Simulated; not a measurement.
# What PBE and CCSD(T) cost for NbH3SeO3

NbH3SeO3 has 8 atoms, and is taken here with a charge of +1 and with spin multiplicity 2. A run at the CCSD(T)/def2-SVP level (120 basis functions) took 2.4 min, on 4 threads of an Intel Xeon at 2.5 GHz, building on an earlier run.

Neighbour distances: Nb–Se 2.30 Å, Nb–O 1.89 Å, O–H 0.97 Å. Single points, computed with an electronic-structure code. Settings: unrestricted; no search from other starts; core potential; started from an earlier run. Each one ran with 4 threads of an Intel Xeon at 2.5 GHz.

| Method | Basis | Energy (hartree) | Correlation energy (hartree) | Wall time | Notes |
| --- | --- | --- | --- | --- | --- |
| PBE-D4 | def2-TZVP (199 functions) | −2685.45739 | – | 27 s |  |
| r²SCAN-D4 | def2-TZVP (199 functions) | −2685.93133 | – | 69 s |  |
| PBE0-D4 | def2-TZVP (199 functions) | −2685.47249 | – | 26 s |  |
| CCSD(T) | def2-SVP (120 functions) | −2683.08782 | −1.13747 | 2.4 min | 12 frozen orbitals |

No ratio to PBE-D4/def2-TZVP is drawn for r²SCAN-D4/def2-TZVP, PBE0-D4/def2-TZVP or CCSD(T)/def2-SVP, because of different settings or a start from an earlier run.

The CCSD(T)/def2-SVP run was launched with `dft run in.yaml --threads 4 --pin off --events-out ev --progress --plain --max-ram 3916MiB`.

Each time is the wall time of a single run on a host shared with other jobs, which makes it rough. The program was a development build of December 2026, and later builds may differ in speed. Results belong to these settings; their convergence is not shown here.
